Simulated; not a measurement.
# What PBE and CCSD(T) cost for CH9AlBNSi

CH9AlBNSi (SMILES C[SiH2]B[NH][AlH2]) has 14 atoms, and is taken here as neutral and with spin multiplicity 1. A run at the CCSD(T)/def2-TZVPP level (303 basis functions) took 13 min, on 4 threads of an Arm Neoverse V1.

Neighbour distances include: Si–C 1.88 Å, Al–N 1.80 Å, B–Si 2.02 Å, B–N 1.41 Å. Single points, computed with an electronic-structure code. Each one ran with 4 threads of an Arm Neoverse V1.

| Method | Basis | Energy (hartree) | Correlation energy (hartree) | HOMO–LUMO gap (eV) | Dipole (D) | Wall time | Notes |
| --- | --- | --- | --- | --- | --- | --- | --- |
| PBE-D4 | def2-TZVPP (303 functions) | −654.69412 | – | 3.81 | 2.13 | 3.4 s | also forces |
| r²SCAN-D4 | def2-TZVPP (303 functions) | −655.02554 | – | 4.40 | 2.10 | 7.5 s | also forces |
| B3LYP-D4 | def2-TZVPP (303 functions) | −655.23405 | – | 5.46 | 2.13 | 7.0 s | also forces |
| PBE0-D4 | def2-TZVPP (303 functions) | −654.76951 | – | 5.84 | – | 4.2 s |  |
| ωB97X-V | def2-TZVPP (303 functions) | −655.03738 | – | 10.12 | – | 11 s |  |
| B2PLYP | def2-TZVPP (303 functions) | −654.80372 | – | – | – | 7.5 s | 13 frozen orbitals |
| MP2 | def2-QZVPP (581 functions) | −653.97944 | −0.74535 | – | – | 34 s | 13 frozen orbitals |
| CCSD(T) | def2-TZVPP (303 functions) | −654.00279 | −0.79077 | – | – | 13 min | 13 frozen orbitals |

At the same numerical settings on the same kind of machine, r²SCAN-D4/def2-TZVPP took about 2.2 times as long as PBE-D4/def2-TZVPP, and B3LYP-D4/def2-TZVPP about 2.1 times. No ratio to PBE-D4/def2-TZVPP is drawn for the other higher levels, since the runs differ in settings.

The CCSD(T)/def2-TZVPP run was launched with `dft run in.yaml --threads 4 --pin off --events-out ev --progress --plain --max-ram 10444MiB`.

Each time is the wall time of a single run on a host shared with other jobs, which makes it rough. The program was a development build of December 2026, and later builds may differ in speed. Unless noted, its times include a search for a lower state from other starts. Results belong to these settings; their convergence is not shown here.
